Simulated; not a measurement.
# How long does CCSD(T) take for C2H4ClN?

C2H4ClN (SMILES CC#N.Cl) has 8 atoms, and is taken here as neutral and with spin multiplicity 1. A run at the CCSD(T)/def2-TZVPPD level (230 basis functions) needed 73 s, on 4 threads of an Arm Neoverse V1. Every run below took under five minutes.

Neighbour distances: C–N 1.15 Å, C–C 1.45 Å, Cl–H 1.30 Å, C–H 1.09 Å. No bond of normal length joins HCl and C2H3N, which come within 1.93 Å. Single points, computed with an electronic-structure code. Each run used 4 threads of an Arm Neoverse V1.

| Method | Basis | Energy (hartree) | Correlation energy (hartree) | HOMO–LUMO gap (eV) | Wall time | Notes |
| --- | --- | --- | --- | --- | --- | --- |
| PBE-D4 | def2-TZVPPD (230 functions) | −593.27889 | – | – | 2.1 s |  |
| revPBE-D4 | def2-TZVPPD (230 functions) | −593.52840 | – | – | 1.8 s |  |
| B97M-V | def2-TZVPPD (230 functions) | −593.50663 | – | – | 6.5 s |  |
| r²SCAN-D4 | def2-TZVPPD (230 functions) | −593.52201 | – | – | 3.2 s |  |
| HF | STO-3G (28 functions) | −585.41675 | – | – | 0.10 s |  |
| B3LYP-D4 | def2-TZVPPD (230 functions) | −593.66350 | – | – | 2.0 s |  |
| HSE06-D4 | def2-TZVPPD (230 functions) | −593.30642 | – | – | 2.1 s |  |
| PBE0-D4 | def2-TZVPPD (230 functions) | −593.32195 | – | 8.14 | 1.9 s |  |
| B2PLYP | def2-TZVPPD (230 functions) | −593.39685 | – | – | 3.8 s | 8 frozen orbitals |
| MP2 | def2-QZVPPD (400 functions) | −592.87663 | −0.77505 | – | 16 s | 8 frozen orbitals |
| CCSD(T) | def2-TZVPPD (230 functions) | −592.87556 | −0.79165 | – | 73 s | 8 frozen orbitals |

With matching settings and hardware, PBE0-D4/def2-TZVPPD took about 0.89 times as long as PBE-D4/def2-TZVPPD, B2PLYP/def2-TZVPPD about 1.8 times and CCSD(T)/def2-TZVPPD about 35 times. A ratio under one can come from fewer iterations or a quieter host. No ratio to PBE-D4/def2-TZVPPD is drawn for MP2/def2-QZVPPD, since the runs differ in settings.

The CCSD(T)/def2-TZVPPD run was launched with `dft run in.yaml --threads 4 --pin off --events-out ev --progress --plain --max-ram 9574MiB`.

Times are wall-clock times, each measured once on a shared host, where other jobs can slow it. The program was a development build of December 2026, and later builds may differ in speed. Unless noted, its times include a search for a lower state from other starts. The results hold for the settings shown, and need not be converged.
